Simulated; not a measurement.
# Timings for Ga14SiN16: PBE, HSE06 and more

The system is a supercell of composition Ga14SiN16 with a charge of −2 per cell. A run at the HSE06 level (31 atoms, 1×1×1 shifted k mesh) finished in 20 s, on one NVIDIA H100 GPU and 2 threads of an AMD EPYC 7R13 (Zen 3), building on an earlier run.

Cell: 31 atoms, edges of 6.437, 6.437 and 10.487 Å, angles of 90°, 90° and 120°, 12.14 Å³ per atom. Single points with forces, computed with an electronic-structure code. Settings: a 1×1×1 shifted k mesh; no spin polarisation. Each run used one NVIDIA H100 GPU and 2 threads of an AMD EPYC 7R13 (Zen 3).

| Method | Basis | Gap (eV) | Largest force (eV/Å) | Wall time | Notes |
| --- | --- | --- | --- | --- | --- |
| PBE | PAW (an earlier set), 550 eV | 2.65 | 0.017 | 9.1 s |  |
| r²SCAN | PAW (an earlier set), 500 eV | 3.09 | 0.371 | 7.8 s |  |
| HSE06 | PAW (an earlier set), 420 eV | 4.11 | 0.434 | 20 s | started from an earlier run; also populations and analysis of states |

No ratio to PBE is drawn for r²SCAN or HSE06, since the runs differ in settings. At one k point in this cell, the results of HSE06 may be off.

Times are wall-clock times, each measured once on a host shared with other jobs, which makes it rough. Other jobs may have used the GPU too. The program was a development build of December 2026, and later builds may differ in speed. Gaps lie between the cell's highest filled and lowest empty level on the k mesh. The 1×1×1 mesh is coarse, and a denser one would cost more. Results belong to these settings; their convergence is not shown here.
